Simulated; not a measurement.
# Timings for Au2H3: PBE, PBE0 and more

Au2H3 has 5 atoms, and is taken here with a charge of +1 and with spin multiplicity 3, which need not be its ground state. A run at the PBE0-D4/def2-TZVP level (98 basis functions) needed 2.8 s, on 4 threads of an Arm Neoverse V1.

Neighbour distances: Au–Au 2.68 Å, Au–H 1.59 to 1.85 Å. Single points, run with an electronic-structure code. Settings: def2-TZVP (98 functions); unrestricted; no search from other starts; core potential. Each run used 4 threads of an Arm Neoverse V1.
- PBE-D4 (started from an earlier run): 2.1 s; energy −272.96128 hartree
- r²SCAN-D4 (started from an earlier run): 4.7 s; energy −272.99738 hartree
- PBE0-D4: 2.8 s; energy −272.86191 hartree

No ratio to PBE-D4 is drawn for r²SCAN-D4 or PBE0-D4, because of different settings or a start from an earlier run.

The PBE0-D4 run was launched with `dft run in.yaml --threads 4 --pin off --events-out ev --progress --plain --max-ram 3916MiB`.

Times are wall-clock times, each measured once on a host shared with other jobs, which makes it rough. The program was a development build of December 2026, and later builds may differ in speed. The results hold for the settings shown, and need not be converged.
